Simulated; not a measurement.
Ta3Au2AsO13 at 2 levels of theory: results, times and hardware

The system is a periodic cell of composition Ta3Au2AsO13. A run at the r²SCAN level (19 atoms, 8×8×4 k mesh) finished in 2.3 min, on 3 threads of an Intel Xeon 6975P-C (Granite Rapids). Every run below took under five minutes.

Cell: 19 atoms, space group P1, edges of 5.402, 5.959 and 8.675 Å, angles of 100.1°, 94.8° and 109.8°, 13.46 Å³ per atom. Single points with forces and stress, computed with an electronic-structure code. Settings: no spin polarisation. Each one ran with 3 threads of an Intel Xeon 6975P-C (Granite Rapids).

Method  Basis        k mesh  Gap (eV)  Pressure (GPa)  Largest force (eV/Å)  Wall time
PBE     PAW, 420 eV  4×4×2   0.47      0.0             0.011                 14 s
r²SCAN  PAW, 500 eV  8×8×4   0.68      −5.7            0.645                 2.3 min

No ratio is drawn from the two times, since the runs differ in settings.

The r²SCAN run was launched with:
    dft run input.yaml --threads 3 --pin off --max-ram 10752MiB --backend cpu --events-out ev --progress --plain --runs-dir out

Times are wall-clock times, each measured once on a host shared with other jobs, which makes it rough. The times of the program are those of a development build of December 2026. Gaps are read on the k mesh, which can miss the band edges. Results belong to these settings; their convergence is not shown here.
